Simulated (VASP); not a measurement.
# How long does r²SCAN take for Rb3Sr?

The system is a crystal of composition Rb3Sr. A relaxation of cell and atoms at the r²SCAN level (4 atoms, 3×3×3 k mesh) took 9.0 min in VASP, with 1 MPI rank on an Intel Xeon (Emerald Rapids). Every run below took under ten minutes.

Starting cell: 4 atoms, space group Pm-3m, edges of 6.829 Å, angles of 90°, 79.61 Å³ per atom. Relaxations of cell and atoms, computed with VASP 6.6.1. Settings: no spin polarisation.
- LDA (plane waves to 500 eV with PAW (Rb_sv, Sr_sv); 3×3×3 mesh): 2.0 min with 1 MPI rank on an AMD EPYC (Zen 3); relaxed volume 70.26 Å³/atom, no gap
- PBEsol (plane waves to 500 eV with PAW (Rb_sv, Sr_sv); 4×4×4 mesh): 2.5 min with 1 MPI rank on an Intel Xeon; relaxed volume 75.81 Å³/atom, no gap
- r²SCAN (plane waves to 550 eV with PAW (Rb_sv, Sr_sv); 3×3×3 mesh): 9.0 min with 1 MPI rank on an Intel Xeon (Emerald Rapids); relaxed volume 83.79 Å³/atom, no gap

No ratio to LDA is drawn for r²SCAN, since the runs differ in hardware and settings. The time of r²SCAN includes a first relaxation with PBE, which took 75 s.

Each step of the r²SCAN run was launched with `mpirun -np 1 vasp_std > vasp.out`.

Each time is the wall time of a single run on a host shared with other jobs, which makes it rough. Results belong to these settings; their convergence is not shown here.
